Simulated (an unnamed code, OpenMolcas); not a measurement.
# C2H5NSi: results and run times by method

C2H5NSi (SMILES C[SiH2]C#N) has 9 atoms, and is taken here as neutral and with spin multiplicity 3, which need not be its ground state. A run at the CCSD(T)/cc-pVDZ level (85 basis functions) finished in 43 s in the unnamed code, on 1 thread of an AMD EPYC 9R45 (Zen 5).

Neighbour distances: Si–C 1.86 Å, C–N 1.15 Å, Si–H 1.48 Å, C–H 1.09 Å. Single points, computed with the unnamed code. Settings: cc-pVDZ (85 functions); unrestricted. Each run used 1 thread of an AMD EPYC 9R45 (Zen 5).

| Method | Energy (hartree) | Correlation energy (hartree) | Wall time | Notes |
| --- | --- | --- | --- | --- |
| BLYP | −423.16881 | – | 11 s |  |
| PBE | −422.90492 | – | 18 s |  |
| r²SCAN | −423.13195 | – | 32 s |  |
| HF | −421.85590 | – | 11 s |  |
| B3LYP | −423.25520 | – | 11 s |  |
| HSE06 | −422.93785 | – | 14 s |  |
| ωB97M-V | −423.14414 | – | 3.5 min |  |
| PBE-QIDH | −422.79982 | – | 50 s | 8 frozen orbitals |
| MP2 | −422.30855 | −0.45265 | 17 s | 8 frozen orbitals |
| RPA@PBE | −422.62983 | −0.84149 | 26 s | 8 frozen orbitals |
| CCSD(T) | −422.38910 | −0.53320 | 43 s | 8 frozen orbitals |

No ratio to PBE is drawn for the higher levels, because of different settings or searches for a lower state. MP2 gives 85 % of the correlation energy of CCSD(T).

The geometry is the same as above. Single points, computed with OpenMolcas 26.06. Settings: cc-pVDZ (85 functions). Each one ran with 1 thread of an AMD EPYC 7R43 (Zen 3).

| Method | Energy (hartree) | Dipole (D) | Notes |
| --- | --- | --- | --- |
| PBE | −422.90492 | 3.11 | unrestricted |
| r²SCAN | −423.13196 | 2.76 | unrestricted |
| HF | −421.85590 | 2.69 | unrestricted |
| B3LYP | −423.25520 | 2.66 | unrestricted |
| CCSD(T) | −422.38936 | – | 8 frozen orbitals; restricted open-shell |

The CCSD(T) (unnamed code) run was launched with `dft run in.yaml --threads 1 --pin off --max-ram 3480MiB --events-out events.jsonl --progress --plain --runs-dir runs`.

Times are wall-clock times, each measured once on a shared host, where other jobs can slow it. The times of the unnamed code are those of a development build of December 2026. Unless noted, its times include a search for a lower state from other starts. Results belong to these settings; their convergence is not shown here.
